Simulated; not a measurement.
# Si2Se at 10 levels of theory: results, times and hardware

Si2Se has 3 atoms, and is taken here as neutral and with spin multiplicity 5, which need not be its ground state. A run at the CCSD(T)/def2-TZVPP level (132 basis functions) needed 6.5 s, on 4 threads of an Arm Neoverse V2, building on an earlier run. Every run below took under a minute.

Neighbour distances: Si–Se 2.36 Å, Si–Si 2.36 Å. Single points, run with an electronic-structure code. Settings: unrestricted; no search from other starts. Hardware for each run: 4 threads of an Arm Neoverse V2.

| Method | Basis | Energy (hartree) | Correlation energy (hartree) | Wall time | Notes |
| --- | --- | --- | --- | --- | --- |
| PBE-D4 | def2-TZVP (122 functions) | −2979.77373 | – | 1.1 s | started from an earlier run |
| r²SCAN-D4 | def2-TZVP (122 functions) | −2980.35490 | – | 3.4 s | started from an earlier run |
| HF | STO-3G (36 functions) | −2944.61313 | – | 0.20 s |  |
| CAM-B3LYP-D4 | def2-TZVP (122 functions) | −2980.53385 | – | 2.6 s | started from an earlier run |
| LC-ωPBE | def2-TZVP (122 functions) | −2979.86928 | – | 3.2 s | started from an earlier run |
| ωB97X-V | def2-TZVP (122 functions) | −2980.07360 | – | 10 s | started from an earlier run |
| B2PLYP | def2-TZVP (122 functions) | −2979.78853 | – | 3.1 s | 19 frozen orbitals; started from an earlier run |
| MP2 | def2-TZVP (122 functions) | −2978.02757 | −0.41606 | 1.1 s | 19 frozen orbitals; started from an earlier run |
| RPA@PBE | def2-TZVP (122 functions) | −2978.26572 | −0.70012 | 1.6 s | 19 frozen orbitals; started from an earlier run |
| CCSD(T) | def2-TZVPP (132 functions) | −2978.07851 | −0.46684 | 6.5 s | 19 frozen orbitals; started from an earlier run |

No ratio to PBE-D4/def2-TZVP is drawn for the higher levels, because of different settings or a start from an earlier run.

The CCSD(T)/def2-TZVPP run was launched with `dft run in.yaml --threads 4 --pin off --events-out ev --progress --plain --max-ram 3916MiB`.

Times are wall-clock times, each measured once on a shared host, where other jobs can slow it. The times of the program are those of a development build of December 2026. The results hold for the settings shown, and need not be converged.
